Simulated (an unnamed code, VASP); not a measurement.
# How long does r²SCAN take for K2ZnI4?

The system is a crystal of composition K2ZnI4. A relaxation of cell and atoms at the r²SCAN+rVV10 level (7 atoms, 4×4×4 k mesh) needed 88 s in the unnamed code, on 4 threads of an Arm Neoverse V2.

Starting cell: 7 atoms, space group I-4, edges of 7.214 Å, angles of 109.4°, 109.4° and 109.6°, 41.29 Å³ per atom. Relaxation of cell and atoms, computed with the unnamed code. Settings: plane waves to 500 eV with PAW; a 4×4×4 k mesh; no spin polarisation. r²SCAN+rVV10 took 88 s on 4 threads of an Arm Neoverse V2. Result: relaxed volume 40.78 Å³/atom, gap 3.74 eV.

Another cell: 7 atoms, space group C2, edges of 7.000, 6.999 and 7.440 Å, angles of 111.3°, 107.7° and 106.9°, 41.24 Å³ per atom. Single point with forces, stress and fields on a grid, run with VASP 6.6.1. Settings: plane waves to 500 eV with PAW (I, K_sv, Zn); a 4×4×4 k mesh; no spin polarisation; PBEsol. Result: gap 3.32 eV, pressure 0.0 GPa, largest force 0.022 eV/Å.

The r²SCAN+rVV10 run was launched with `dft run input.yaml --threads 4 --pin off --max-ram 4608MiB --backend cpu --events-out ev --progress --plain --runs-dir out`.

Each time is the wall time of a single run on a host shared with other jobs, which makes it rough. The unnamed code was a development build of December 2026, and later builds may differ in speed. Gaps are read on the k mesh, which can miss the band edges. Results belong to these settings; their convergence is not shown here.
